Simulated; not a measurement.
# Ba2As at 2 levels of theory: results, times and hardware

The system is a crystal of composition Ba2As. A relaxation of cell and atoms at the r²SCAN level (6 atoms, 4×2×4 k mesh) needed 2.7 min, on 1 thread of a virtual AMD Turin (Zen 5). Every run below took under five minutes.

Starting cell: 6 atoms, space group Pnnm, edges of 6.171, 7.531 and 4.701 Å, angles of 90°, 36.41 Å³ per atom. Relaxations of cell and atoms, computed with an electronic-structure code. Settings: a 4×2×4 k mesh; no spin polarisation.

| Method | Basis | Relaxed volume (Å³/atom) | Gap (eV) | Wall time | Hardware |
| --- | --- | --- | --- | --- | --- |
| PBE | PAW, 420 eV | 49.13 | none | 2.9 min | 1 thread, Arm Neoverse V1 |
| r²SCAN | PAW, 500 eV | 48.79 | none | 2.7 min | 1 thread, virtual AMD Turin (Zen 5) |

No ratio is drawn from the two times, since the runs differ in hardware and settings.

The r²SCAN run was launched with `dft run input.yaml --threads 1 --pin off --max-ram 3072MiB --backend cpu --events-out ev --progress --plain --runs-dir out`.

Each time is the wall time of a single run on a shared host, where other jobs can slow it. The program was a development build of December 2026, and later builds may differ in speed. Results belong to these settings; their convergence is not shown here.
